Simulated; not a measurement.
# B64P64H: results and run times by method

The system is a supercell of composition B64P64H. A run at the HSE06 level (129 atoms, 1×1×1 shifted k mesh) took 2.0 min, on one NVIDIA H100 GPU and 4 threads of an AMD EPYC 7R13 (Zen 3), building on an earlier run.

Cell: 129 atoms, edges of 12.864 Å, angles of 60°, 11.67 Å³ per atom. Single points with forces, run with an electronic-structure code. Settings: spin-polarised; total moment held. Hardware for each run: one NVIDIA H100 GPU and 4 threads of an AMD EPYC 7R13 (Zen 3).

| Method | Basis | k mesh | Gap (eV) | Largest force (eV/Å) | Net moment (μB) | Wall time | Notes |
| --- | --- | --- | --- | --- | --- | --- | --- |
| PBE | PAW (an earlier set), 420 eV | 2×2×2 shifted | 0.36 | 0.078 | 1.00 | 33 s | started from an earlier run; also populations, field gradients and analysis of states |
| r²SCAN | PAW (an earlier set), 500 eV | 2×2×2 shifted | 0.64 | 0.132 | 1.00 | 24 s |  |
| HSE06 | PAW (an earlier set), 420 eV | 1×1×1 shifted | – | 0.108 | – | 2.0 min | started from an earlier run; also populations, field gradients and analysis of states |

No ratio to PBE is drawn for r²SCAN or HSE06, since the runs differ in settings. At one k point in this cell, the results of HSE06 may be off.

Times are wall-clock times, each measured once on a shared host, where other jobs can slow it. Other jobs may have used the GPU too. The program was a development build of December 2026, and later builds may differ in speed. With spin, its times can include a search for a lower state. Gaps lie between the cell's highest filled and lowest empty level on the k mesh. Results belong to these settings; their convergence is not shown here.
